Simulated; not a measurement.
The cost of calculations on O2

O2 has 2 atoms, and is taken here with a charge of +1 and with spin multiplicity 6, which need not be its ground state. A run at the CCSD(T)/def2-QZVPP level (114 basis functions) took 4.5 s, on 4 threads of an Arm Neoverse N1.

Neighbour distances: O–O 1.35 Å. The geometry need not be a minimum. Single points, computed with an electronic-structure code.

Method    Basis                       Energy (hartree)  Correlation energy (hartree)  Wall time  Hardware                                           Notes
PBE       6-31G (18 functions)        −149.23750        –                             0.79 s     1 thread, Arm Neoverse N1                          unrestricted
revPBE    6-31G (18 functions)        −149.35494        –                             0.78 s     1 thread, Arm Neoverse N1                          unrestricted
r²SCAN    6-31G (18 functions)        −149.33793        –                             1.5 s      1 thread, Arm Neoverse N1                          unrestricted; also forces
HF        6-31G (18 functions)        −148.87150        –                             0.12 s     1 thread, Arm Neoverse N1                          unrestricted
B3LYP     6-31G (18 functions)        −149.39872        –                             0.51 s     1 thread, Arm Neoverse N1                          unrestricted
PBE0      6-31G (18 functions)        −149.25627        –                             0.54 s     1 thread, Arm Neoverse N1                          unrestricted; also forces
r²SCANh   6-31G (18 functions)        −149.33624        –                             1.4 s      1 thread, Arm Neoverse N1                          unrestricted
B2PLYP    6-31G (18 functions)        −149.26087        –                             0.60 s     1 thread, Arm Neoverse N1                          2 frozen orbitals; unrestricted
RPA@PBE   6-31G (18 functions)        −149.05744        −0.19618                      1.4 s      1 thread, Arm Neoverse N1                          2 frozen orbitals; unrestricted
CCSD(T)   6-31G (18 functions)        −148.96845        −0.09695                      0.60 s     1 thread, Arm Neoverse N1                          2 frozen orbitals; unrestricted; also forces
CCSD(T)   def2-QZVPP (114 functions)  −149.30747        −0.31766                      4.5 s      4 threads, Arm Neoverse N1                         2 frozen orbitals; unrestricted
CCSDT(Q)  6-31G (18 functions)        −148.96865        −0.09714                      3.2 s      1 thread, Arm Neoverse N1                          2 frozen orbitals; unrestricted
CCSDTQ    6-31G (18 functions)        −148.96866        −0.09715                      44 s       1 thread, Arm Neoverse N1                          2 frozen orbitals; unrestricted
full CI   6-31G (18 functions)        −148.96854        –                             33 s       1 thread, Arm Neoverse N1                          2 frozen orbitals; restricted open-shell
full CI   6-31G (18 functions)        −148.96854        –                             20 s       1 × NVIDIA H100 + 1 thread, AMD EPYC 7R13 (Zen 3)  2 frozen orbitals; restricted open-shell

No ratio to PBE/6-31G is drawn for the higher levels, because of different hardware or settings or searches for a lower state. CCSDTQ/6-31G lies 0.21 millihartree below CCSD(T)/6-31G.

The CCSD(T)/def2-QZVPP run was launched with:
    dft run in.yaml --threads 4 --pin off --events-out ev --progress --plain --max-ram 9574MiB

Each time is the wall time of a single run on a host shared with other jobs, which makes it rough. Other jobs may have used the GPU too. The program was a development build of December 2026, and later builds may differ in speed. Unless noted, its times include a search for a lower state from other starts. The results hold for the settings shown, and need not be converged.
